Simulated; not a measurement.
# BSi2N2H9 at 2 levels of theory: results, times and hardware

BSi2N2H9 (SMILES NB(N)[SiH2][SiH3]) has 14 atoms, and is taken here as neutral and with spin multiplicity 1. A geometry optimisation at the B3LYP-D4/def2-SVP level (123 basis functions) took 2.3 min, on 2 threads of an Intel Xeon Platinum 8259CL (Cascade Lake). Every run below took under five minutes.

Neighbour distances at the start include: Si–Si 2.17 Å, B–Si 2.00 Å, B–N 1.46 to 1.53 Å, Si–H 1.43 to 1.54 Å. Geometry optimisations, run with an electronic-structure code.
- B3LYP-D4 (def2-SVP, 123 functions): 2.3 min on 2 threads of an Intel Xeon Platinum 8259CL (Cascade Lake); energy −718.61098 hartree, dipole 2.93 D
- PBE0 (6-31G*, 101 functions): 39 s on 2 threads of an Arm Neoverse V1; energy −718.37209 hartree, dipole 2.99 D

No ratio is drawn from the two times, since the runs differ in hardware and settings.

The B3LYP-D4/def2-SVP run was launched with `dft run input.yaml --threads 2 --pin off --max-ram 3072MiB --backend cpu --events-out ev --progress --plain --runs-dir out`.

Times are wall-clock times, each measured once on a shared host, where other jobs can slow it. The times of the program are those of a development build of December 2026. Unless noted, its times include a search for a lower state from other starts. Results belong to these settings; their convergence is not shown here.
